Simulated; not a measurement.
# Ge6N: results and run times by method

Ge6N has 7 atoms, and is taken here as neutral and with spin multiplicity 2. A run at the MP2/def2-SVP level (206 basis functions) finished in 27 s, on 6 threads of an Intel Xeon at 2.7 GHz, building on an earlier run. Every run below took under a minute.

Neighbour distances: Ge–Ge 2.49 to 2.88 Å, Ge–N 1.90 to 2.28 Å. Single points, computed with an electronic-structure code. Settings: unrestricted; no search from other starts; started from an earlier run. Each one ran with 6 threads of an Intel Xeon at 2.7 GHz.

| Method | Basis | Energy (hartree) | Correlation energy (hartree) | Wall time | Notes |
| --- | --- | --- | --- | --- | --- |
| PBE-D4 | def2-SVP (206 functions) | −12513.36503 | – | 5.0 s |  |
| r²SCAN-D4 | def2-TZVP (319 functions) | −12516.81100 | – | 23 s |  |
| PBE0-D4 | def2-SVP (206 functions) | −12513.64133 | – | 12 s |  |
| MP2 | def2-SVP (206 functions) | −12506.51879 | −1.49716 | 27 s | 55 frozen orbitals |

No ratio to PBE-D4/def2-SVP is drawn for r²SCAN-D4/def2-TZVP, PBE0-D4/def2-SVP or MP2/def2-SVP, because of different settings or a start from an earlier run.

The MP2/def2-SVP run was launched with `dft run in.yaml --threads 6 --pin off --events-out ev --progress --plain --max-ram 7833MiB`.

Each time is the wall time of a single run on a host shared with other jobs, which makes it rough. The program was a development build of December 2026, and later builds may differ in speed. Results belong to these settings; their convergence is not shown here.
